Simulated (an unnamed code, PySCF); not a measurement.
# Timings for C5H13BO: PBE, CCSD(T) and more

C5H13BO has 20 atoms, and is taken here as neutral and with spin multiplicity 1. A run at the CCSD(T)/def2-SVP level (163 basis functions) needed 56 s in the unnamed code, on 4 threads of an Arm Neoverse V1, building on an earlier run.

Neighbour distances include: C–O 1.41 Å, B–O 1.37 Å, C–C 1.53 to 1.54 Å, B–C 1.58 to 1.59 Å. Single points, run with the unnamed code. Settings: no search from other starts. Hardware for each run: 4 threads of an Arm Neoverse V1.

| Method | Basis | Energy (hartree) | Correlation energy (hartree) | HOMO–LUMO gap (eV) | Dipole (D) | Wall time | Notes |
| --- | --- | --- | --- | --- | --- | --- | --- |
| PBE-D4 | def2-TZVP (295 functions) | −298.19525 | – | 5.67 | 1.30 | 4.4 s | started from an earlier run; also forces |
| revPBE-D4 | def2-TZVP (295 functions) | −298.54039 | – | 5.74 | – | 3.5 s | started from an earlier run |
| r²SCAN-D4 | def2-TZVP (295 functions) | −298.41417 | – | 6.31 | – | 6.5 s | started from an earlier run |
| HF | STO-3G (48 functions) | −292.90298 | – | 17.76 | – | 0.25 s |  |
| CAM-B3LYP-D4 | def2-TZVP (295 functions) | −298.44705 | – | 10.53 | – | 6.0 s | started from an earlier run |
| LC-ωPBE | def2-TZVP (295 functions) | −298.41013 | – | 13.08 | – | 4.5 s | started from an earlier run |
| PBE0-D4 | def2-TZVP (295 functions) | −298.24041 | – | 8.04 | – | 5.5 s | started from an earlier run |
| MP2 | def2-TZVP (295 functions) | −297.80134 | −1.18401 | – | – | 6.0 s | 7 frozen orbitals; started from an earlier run |
| RPA@PBE | def2-TZVP (295 functions) | −298.52100 | −1.97222 | – | – | 11 s | 7 frozen orbitals; started from an earlier run |
| CCSD(T) | def2-SVP (163 functions) | −297.40057 | −1.10743 | – | – | 56 s | 7 frozen orbitals; started from an earlier run |

No ratio to PBE-D4/def2-TZVP is drawn for the higher levels, since the runs differ in settings.

Another geometry was used too. Neighbour distances include: C–O 1.40 Å, B–O 1.36 Å, C–C 1.52 to 1.53 Å, B–C 1.58 to 1.59 Å. NMR calculations, computed with PySCF 2.14.0 (with in-house routines). Settings: pcSseg-1 (184 functions); density fitting. Each one ran with 1 thread of an Arm Neoverse V1.

| Method | Mean C shielding (ppm) | Mean H shielding (ppm) | HOMO–LUMO gap (eV) | Notes |
| --- | --- | --- | --- | --- |
| KT2 | 162.6 | 29.63 | 5.76 |  |
| PBE0 | 164.4 | 29.77 | 8.12 | also field gradients and fields on a grid |

The CCSD(T)/def2-SVP run was launched with `dft run in.yaml --threads 4 --pin off --events-out ev --progress --plain --max-ram 4787MiB`.

Times are wall-clock times, each measured once on a shared host, where other jobs can slow it. The unnamed code was a development build of December 2026, and later builds may differ in speed. Results belong to these settings; their convergence is not shown here.
